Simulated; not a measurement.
# The cost of calculations on C3H6S

C3H6S (SMILES C=C.C=S) has 10 atoms, and is taken here as neutral and with spin multiplicity 1. A run at the r²SCAN-D4/def2-SVP level (90 basis functions) finished in 1.4 s, on 1 thread of an AMD EPYC 9R14 (Zen 4). Every run below took under ten seconds.

Neighbour distances: C–S 1.61 Å, C–C 1.32 Å, C–H 1.08 Å. No bond of normal length joins C2H4 and CH2S, which come within 3.01 Å. Single points, run with an electronic-structure code. Each run used 1 thread of an AMD EPYC 9R14 (Zen 4).
- r²SCAN-D4 (def2-SVP, 90 functions; no search from other starts): 1.4 s; energy −515.72255 hartree
- HF (STO-3G, 30 functions): 0.14 s; energy −508.73971 hartree

No cost ratio is given, since the runs differ in settings.

The r²SCAN-D4/def2-SVP run was launched with `dft run input.yaml --threads 1 --pin off --max-ram 2610MiB --events-out events.jsonl --progress --plain --runs-dir runs`.

Each time is the wall time of a single run on a host shared with other jobs, which makes it rough. The times of the program are those of a development build of December 2026. Unless noted, its times include a search for a lower state from other starts. Results belong to these settings; their convergence is not shown here.
